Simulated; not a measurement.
CH3FIn: results and run times by method

CH3FIn (SMILES [CH2-][InH][F]) has 6 atoms, and is taken here with a charge of −1 and with spin multiplicity 1. A run at the CCSD(T)/def2-TZVPPD level (184 basis functions) took 73 s, on 2 threads of an Arm Neoverse V2. Every run below took under five minutes.

Neighbour distances: In–F 2.04 Å, In–C 2.01 Å, In–H 1.74 Å, C–H 1.09 Å. Single points, run with an electronic-structure code. Settings: def2-TZVPPD (184 functions); core potential. Each run used 2 threads of an Arm Neoverse V2.

Method     Energy (hartree)  Correlation energy (hartree)  HOMO–LUMO gap (eV)  Wall time  Notes
PBE-D4     −329.82009        –                             –                   1.9 s
r²SCAN-D4  −329.96902        –                             –                   3.7 s
B3LYP-D4   −330.04524        –                             –                   3.0 s
PBE0-D4    −329.81626        –                             3.52                2.5 s
ωB97M-V    −329.85910        –                             –                   9.0 s
CCSD(T)    −329.08466        −0.78589                      –                   73 s       6 frozen orbitals

At the same numerical settings on the same kind of machine, r²SCAN-D4 took about 1.9 times as long as PBE-D4, ωB97M-V about 4.6 times and CCSD(T) about 37 times.

The CCSD(T) run was launched with:
    dft run in.yaml --threads 2 --pin off --events-out ev --progress --plain --max-ram 4352MiB

Each time is the wall time of a single run on a host shared with other jobs, which makes it rough. The times of the program are those of a development build of December 2026. Unless noted, its times include a search for a lower state from other starts. Results belong to these settings; their convergence is not shown here.
